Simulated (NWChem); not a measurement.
# C2H5F2GaN: results and run times by method

C2H5F2GaN (SMILES [CH2][N](C)[Ga]([F])[F]) has 11 atoms, and is taken here as neutral and with spin multiplicity 2. A run at the B3LYP/6-31G* level (120 basis functions) finished in 52 s in NWChem, on 1 thread of an AMD EPYC 9R45 (Zen 5).

Neighbour distances: Ga–F 1.79 Å, Ga–N 2.10 Å, C–N 1.26 to 1.44 Å, C–H 1.09 Å. Single points with forces, computed with NWChem 7.3.0. Settings: unrestricted. Each one ran with 1 thread of an AMD EPYC 9R45 (Zen 5).
- HF (3-21G, 77 functions): 31 s; energy −2244.10691 hartree
- B3LYP (6-31G*, 120 functions; Cartesian functions): 52 s; energy −2258.33461 hartree, dipole 6.16 D

No ratio is drawn from the two times, since the runs differ in settings.

The B3LYP/6-31G* run was launched with `python run.py`.

Times are wall-clock times, each measured once on a shared host, where other jobs can slow it. The results hold for the settings shown, and need not be converged.
